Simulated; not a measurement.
# Timings for C3H10AlClO: HF and r²SCAN

C3H10AlClO (SMILES CCC[OH+][AlH2-][Cl]) has 16 atoms, and is taken here as neutral and with spin multiplicity 1. A run at the r²SCAN-D4/def2-SVP level (142 basis functions) took 2.9 s, on 2 threads of an Arm Neoverse V2. Every run below took under ten seconds.

Neighbour distances include: Al–Cl 2.05 Å, Al–O 1.90 Å, C–O 1.42 Å, C–C 1.52 Å. Single points, run with an electronic-structure code. Each one ran with 2 threads of an Arm Neoverse V2.

| Method | Basis | Energy (hartree) | HOMO–LUMO gap (eV) | Wall time | Notes |
| --- | --- | --- | --- | --- | --- |
| r²SCAN-D4 | def2-SVP (142 functions) | −897.73176 | 6.25 | 2.9 s | no search from other starts |
| HF | STO-3G (48 functions) | −885.60937 | – | 0.22 s |  |

No cost ratio is given, since the runs differ in settings.

The r²SCAN-D4/def2-SVP run was launched with `dft run input.yaml --threads 2 --pin off --max-ram 6090MiB --events-out events.jsonl --progress --plain --runs-dir runs`.

Each time is the wall time of a single run on a shared host, where other jobs can slow it. The program was a development build of December 2026, and later builds may differ in speed. Unless noted, its times include a search for a lower state from other starts. Results belong to these settings; their convergence is not shown here.
